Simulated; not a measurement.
# The cost of calculations on CdCl3

CdCl3 has 4 atoms, and is taken here with a charge of −1 and with spin multiplicity 5, which need not be its ground state. A run at the RPA@PBE/def2-TZVPD level (178 basis functions) needed 14 s, on 4 threads of an Arm Neoverse V1, building on an earlier run. Every run below took under a minute.

Neighbour distances: Cd–Cl 2.79 to 2.81 Å. No bond of normal length joins CdCl2 and Cl, which come within 3.86 Å. Single points, run with an electronic-structure code. Settings: unrestricted; no search from other starts. Each run used 4 threads of an Arm Neoverse V1.

| Method | Basis | Energy (hartree) | Correlation energy (hartree) | Wall time | Notes |
| --- | --- | --- | --- | --- | --- |
| PBE-D4 | def2-TZVPD (178 functions) | −1547.78480 | – | 8.5 s | core potential; started from an earlier run |
| revPBE-D4 | def2-TZVPD (178 functions) | −1548.15134 | – | 9.0 s | core potential; started from an earlier run |
| B97M-V | def2-TZVPD (178 functions) | −1547.95950 | – | 38 s | core potential; started from an earlier run |
| r²SCAN-D4 | def2-TZVPD (178 functions) | −1548.30515 | – | 26 s | core potential; started from an earlier run |
| HF | STO-3G (54 functions) | −6775.06199 | – | 0.85 s |  |
| HSE06-D4 | def2-TZVPD (178 functions) | −1547.84612 | – | 19 s | core potential; started from an earlier run |
| LC-ωPBE | def2-TZVPD (178 functions) | −1547.96324 | – | 13 s | core potential; started from an earlier run |
| PBE0-D4 | def2-TZVPD (178 functions) | −1547.86970 | – | 17 s | core potential; started from an earlier run |
| RPA@PBE | def2-TZVPD (178 functions) | −1546.87737 | −1.64502 | 14 s | 15 frozen orbitals; core potential; started from an earlier run |

No ratio to PBE-D4/def2-TZVPD is drawn for the higher levels, because of a start from an earlier run. The highest filled level lies above zero in at least one run, where the extra charge is then held only by the finite basis.

The RPA@PBE/def2-TZVPD run was launched with `dft run in.yaml --threads 4 --pin off --events-out ev --progress --plain --max-ram 3916MiB`.

Each time is the wall time of a single run on a shared host, where other jobs can slow it. The program was a development build of December 2026, and later builds may differ in speed. The results hold for the settings shown, and need not be converged.
